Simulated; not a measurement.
# C2H5Cl3OSi at 2 levels of theory: results, times and hardware

C2H5Cl3OSi (SMILES CCO[Si](Cl)(Cl)Cl) has 12 atoms, and is taken here as neutral and with spin multiplicity 3, which need not be its ground state. A run at the ωB97M-V/def2-SVP level (139 basis functions) finished in 56 s, on 8 threads of an Intel Xeon at 2.5 GHz. Every run below took under a minute.

Neighbour distances include: Si–Cl 2.02 to 2.03 Å, Si–O 1.61 Å, C–O 1.43 Å, C–C 1.51 Å. Single points, run with an electronic-structure code. Settings: unrestricted. Hardware for each run: 8 threads of an Intel Xeon at 2.5 GHz.

| Method | Basis | Energy (hartree) | Wall time |
| --- | --- | --- | --- |
| revPBE | 6-31G* (124 functions) | −1824.03753 | 42 s |
| ωB97M-V | def2-SVP (139 functions) | −1823.64683 | 56 s |

No ratio is drawn from the two times, since the runs differ in settings.

The ωB97M-V/def2-SVP run was launched with `dft run in.yaml --threads 8 --pin off --events-out ev --progress --plain --max-ram 20889MiB`.

Each time is the wall time of a single run on a shared host, where other jobs can slow it. The times of the program are those of a development build of December 2026. Unless noted, its times include a search for a lower state from other starts. Results belong to these settings; their convergence is not shown here.
